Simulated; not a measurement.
# V3MoTe8 at 2 levels of theory: results, times and hardware

The system is a crystal of composition V3MoTe8. A run at the r²SCAN level (12 atoms, 12×12×1 k mesh) took 5.7 min, on 4 threads of an Intel Xeon 6975P-C (Granite Rapids). Every run below took under ten minutes.

Cell: 12 atoms, space group P3m1, edges of 3.592, 3.592 and 38.152 Å, angles of 90°, 90° and 120°, 35.52 Å³ per atom. Single points with forces, stress and populations, run with an electronic-structure code. Settings: spin-polarised. Hardware for each run: 4 threads of an Intel Xeon 6975P-C (Granite Rapids).
- PBE (plane waves to 420 eV with PAW; 6×6×1 mesh): 16 s; gap 0.15 eV, pressure 0.1 GPa, largest force 0.021 eV/Å, net moment 2.96 μB
- r²SCAN (plane waves to 500 eV with PAW; 12×12×1 mesh; also bands on a path and DOS): 5.7 min; gap 0.20 eV, pressure −0.2 GPa, largest force 0.225 eV/Å, net moment 3.00 μB

No cost ratio is given, since the runs differ in settings.

The r²SCAN run was launched with `dft run input.yaml --threads 4 --pin off --max-ram 8192MiB --backend cpu --events-out ev --progress --plain --runs-dir out`.

Times are wall-clock times, each measured once on a host shared with other jobs, which makes it rough. The program was a development build of December 2026, and later builds may differ in speed. With spin, its times can include a search for a lower state. Gaps are read on the k mesh, which can miss the band edges. Some runs may not have reached the lowest state. Results belong to these settings; their convergence is not shown here.
